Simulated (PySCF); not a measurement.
# Timings for GeHSCl3: RPA@PBE and G₀W₀@PBE0

The system is GeHSCl3 in a periodic box. A run at the G₀W₀@PBE0 level (6 atoms, 1×1×1 k mesh) took 3.8 min in PySCF, on 2 threads of an Intel Xeon at 2.5 GHz (Skylake/Cascade Lake), building on an earlier run.

Cell: 6 atoms, edges of 13.000, 12.000 and 12.000 Å, angles of 90°. Single points, computed with PySCF 2.14.0. Settings: Gaussian basis pob-tzvp-rev2 (all-electron); a 1×1×1 k mesh; no spin polarisation; integrals read from an earlier run. Hardware for each run: 2 threads of an Intel Xeon at 2.5 GHz (Skylake/Cascade Lake).

| Method | Gap (eV) | Correlation energy (eV/atom) | Wall time | Notes |
| --- | --- | --- | --- | --- |
| RPA@PBE | – | −4.338 | 3.7 min | 29 frozen bands; time includes a second solve with a finite-size correction |
| G₀W₀@PBE0 | 10.44 | – | 3.8 min | 29 frozen bands |

No cost ratio is given, because of a start from an earlier run. The 10.44 eV of G₀W₀@PBE0 is a quasiparticle gap; its starting point has 6.51 eV.

The G₀W₀@PBE0 run was launched with `OMP_NUM_THREADS=2 python -u run.py > log`.

Times are wall-clock times, each measured once on a shared host, where other jobs can slow it. Gaps lie between the cell's highest filled and lowest empty level on the k mesh. Results belong to these settings; their convergence is not shown here.
